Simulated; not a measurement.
Timings for Si63C63Te: PBE, HSE06 and more

The system is a supercell of composition Si63C63Te with a charge of −2 per cell. A run at the HSE06 level (127 atoms, 1×1×1 shifted k mesh) finished in 49 s, on one NVIDIA H100 GPU and 5 threads of an AMD EPYC 7R13 (Zen 3), building on an earlier run. Every run below took under a minute.

Cell: 127 atoms, edges of 12.388 Å, angles of 60°, 10.58 Å³ per atom. Single points with forces, run with an electronic-structure code. Settings: no spin polarisation. Hardware for each run: one NVIDIA H100 GPU and 5 threads of an AMD EPYC 7R13 (Zen 3).

Method  Basis                         k mesh         Gap (eV)  Largest force (eV/Å)  Wall time  Notes
PBE     PAW (an earlier set), 420 eV  2×2×2 shifted  none      0.759                 14 s       started from an earlier run; also populations and analysis of states
r²SCAN  PAW (an earlier set), 500 eV  2×2×2 shifted  none      0.858                 11 s
HSE06   PAW (an earlier set), 420 eV  1×1×1 shifted  –         0.240                 49 s       started from an earlier run; also populations and analysis of states

No ratio to PBE is drawn for r²SCAN or HSE06, since the runs differ in settings. At one k point in this cell, the results of HSE06 may be off.

Each time is the wall time of a single run on a shared host, where other jobs can slow it. Other jobs may have used the GPU too. The program was a development build of December 2026, and later builds may differ in speed. Results belong to these settings; their convergence is not shown here.
